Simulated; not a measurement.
SiPNH4: results and run times by method

SiPNH4 (SMILES [SiH3][NH+]=[P]) has 7 atoms, and is taken here with a charge of +1 and with spin multiplicity 2. A run at the r²SCAN-D4/def2-SVP level (70 basis functions) needed 1.6 s, on 1 thread of an Intel Xeon 6975P-C (Granite Rapids). Every run below took under ten seconds.

Neighbour distances: P–N 1.57 Å, Si–N 1.90 Å, Si–H 1.45 to 1.46 Å, N–H 1.02 Å. Single points, computed with an electronic-structure code. Settings: unrestricted. Hardware for each run: 1 thread of an Intel Xeon 6975P-C (Granite Rapids).

Method     Basis                    Energy (hartree)  Wall time  Notes
r²SCAN-D4  def2-SVP (70 functions)  −687.36318        1.6 s      no search from other starts
HF         STO-3G (27 functions)    −678.43362        0.18 s

No cost ratio is given, since the runs differ in settings. ⟨S²⟩ of the unrestricted determinant reaches 1.11, against 0.75 for a pure spin state.

The r²SCAN-D4/def2-SVP run was launched with:
    dft run input.yaml --threads 1 --pin off --max-ram 2610MiB --events-out events.jsonl --progress --plain --runs-dir runs

Times are wall-clock times, each measured once on a host shared with other jobs, which makes it rough. The times of the program are those of a development build of December 2026. Unless noted, its times include a search for a lower state from other starts. Results belong to these settings; their convergence is not shown here.
